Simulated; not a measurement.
# B5N6: results and run times by method

B5N6 has 11 atoms, and is taken here with a charge of −1 and with spin multiplicity 3, which need not be its ground state. A run at the PBE0-D4/def2-TZVPD level (407 basis functions) finished in 3.9 min, on 4 threads of an Intel Xeon at 2.5 GHz.

Neighbour distances: N–N 1.37 Å, B–N 1.28 to 1.38 Å. Single points, run with an electronic-structure code. Settings: def2-TZVPD (407 functions); unrestricted; no search from other starts. Each run used 4 threads of an Intel Xeon at 2.5 GHz.

| Method | Energy (hartree) | Wall time | Notes |
| --- | --- | --- | --- |
| PBE-D4 | −452.54287 | 67 s | started from an earlier run |
| r²SCAN-D4 | −452.83177 | 1.7 min | started from an earlier run |
| PBE0-D4 | −452.53773 | 3.9 min |  |

No ratio to PBE-D4 is drawn for r²SCAN-D4 or PBE0-D4, because of different settings or a start from an earlier run. The highest filled level lies above zero in at least one run, where the extra charge is then held only by the finite basis.

The PBE0-D4 run was launched with `dft run in.yaml --threads 4 --pin off --events-out ev --progress --plain --max-ram 4787MiB`.

Times are wall-clock times, each measured once on a shared host, where other jobs can slow it. The times of the program are those of a development build of December 2026. Results belong to these settings; their convergence is not shown here.
